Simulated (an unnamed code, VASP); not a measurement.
# In3P3: results and run times by method

The system is an interface cell of composition In3P3. A run at the HSE06 level (6 atoms, 4×4×2 k mesh) finished in 9.3 s in the unnamed code, on one NVIDIA H100 GPU and 2 threads of an AMD EPYC 7R13 (Zen 3).

Cell: 6 atoms, edges of 4.012, 4.012 and 10.404 Å, angles of 90°, 90° and 120°. Single points with forces, populations and analysis of states, run with the unnamed code. Settings: a 4×4×2 k mesh; no spin polarisation. Hardware for each run: one NVIDIA H100 GPU and 2 threads of an AMD EPYC 7R13 (Zen 3).
- r²SCAN (plane waves to 500 eV with PAW): 2.3 s; gap 1.11 eV, largest force 0.017 eV/Å
- HSE06 (plane waves to 420 eV with PAW): 9.3 s; gap 1.49 eV, largest force 0.002 eV/Å

No cost ratio is given, since the runs differ in settings.

Another structure of this composition: 6 atoms, edges of 4.156, 4.156 and 10.175 Å, angles of 90°, 90° and 120°. Single points with forces and stress, run with VASP 6.6.1. Settings: no spin polarisation.
- PBEsol (plane waves to 400 eV with PAW (In_d, P); 6×6×3 mesh): gap 0.57 eV, largest force 0.001 eV/Å
- r²SCAN (plane waves to 440 eV with PAW (In_d, P); 4×4×2 mesh; also fields on a grid): gap 1.11 eV, largest force 0.016 eV/Å
- HSE06 (plane waves to 400 eV with PAW (In_d, P); 4×4×2 mesh): gap 1.45 eV, largest force 0.014 eV/Å

The HSE06 (unnamed code) run was launched with `dft run in.yaml --threads 2 --pin off --max-ram 20900MiB --runs-dir r --events-out ev --progress --plain --backend cuda --devices 0, --max-vram 18GiB`.

Each time is the wall time of a single run on a shared host, where other jobs can slow it. Other jobs may have used the GPU too. The times of the unnamed code are those of a development build of December 2026. Gaps lie between the cell's highest filled and lowest empty level on the k mesh. Results belong to these settings; their convergence is not shown here.
